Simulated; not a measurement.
Timings for C6H16Si: PBE, RPA@PBE and more

C6H16Si has 23 atoms, and is taken here as neutral and with spin multiplicity 1. A run at the RPA@PBE/def2-TZVP level (319 basis functions) finished in 7.0 s, on 4 threads of an Intel Xeon 6975P-C (Granite Rapids), building on an earlier run.

Neighbour distances: Si–C 1.88 to 1.91 Å, C–C 1.53 Å, Si–H 1.50 Å, C–H 1.10 to 1.11 Å. Single points, computed with an electronic-structure code. Settings: no search from other starts. Hardware for each run: 4 threads of an Intel Xeon 6975P-C (Granite Rapids).

Method     Basis                      Energy (hartree)  Correlation energy (hartree)  HOMO–LUMO gap (eV)  Dipole (D)  Wall time  Notes
PBE-D4     def2-TZVP (319 functions)  −527.40338        –                             6.37                0.55        2.9 s      started from an earlier run; also forces
r²SCAN-D4  def2-TZVP (319 functions)  −527.71329        –                             7.24                –           3.7 s      started from an earlier run
HF         STO-3G (55 functions)      −519.42362        –                             22.01               –           0.20 s
B3LYP-D4   def2-TZVP (319 functions)  −527.95499        –                             7.88                –           3.9 s      started from an earlier run
PBE0-D4    def2-TZVP (319 functions)  −527.48270        –                             8.35                –           6.0 s      started from an earlier run
ωB97M-V    def2-TZVP (319 functions)  −527.71378        –                             11.93               –           9.0 s      started from an earlier run
MP2        def2-TZVP (319 functions)  −526.73237        −1.15961                      –                   –           4.6 s      11 frozen orbitals; started from an earlier run
RPA@PBE    def2-TZVP (319 functions)  −527.48453        −1.98234                      –                   –           7.0 s      11 frozen orbitals; started from an earlier run

No ratio to PBE-D4/def2-TZVP is drawn for the higher levels, since the runs differ in settings.

The RPA@PBE/def2-TZVP run was launched with:
    dft run in.yaml --threads 4 --pin off --events-out ev --progress --plain --max-ram 4787MiB

Each time is the wall time of a single run on a shared host, where other jobs can slow it. The program was a development build of December 2026, and later builds may differ in speed. The results hold for the settings shown, and need not be converged.
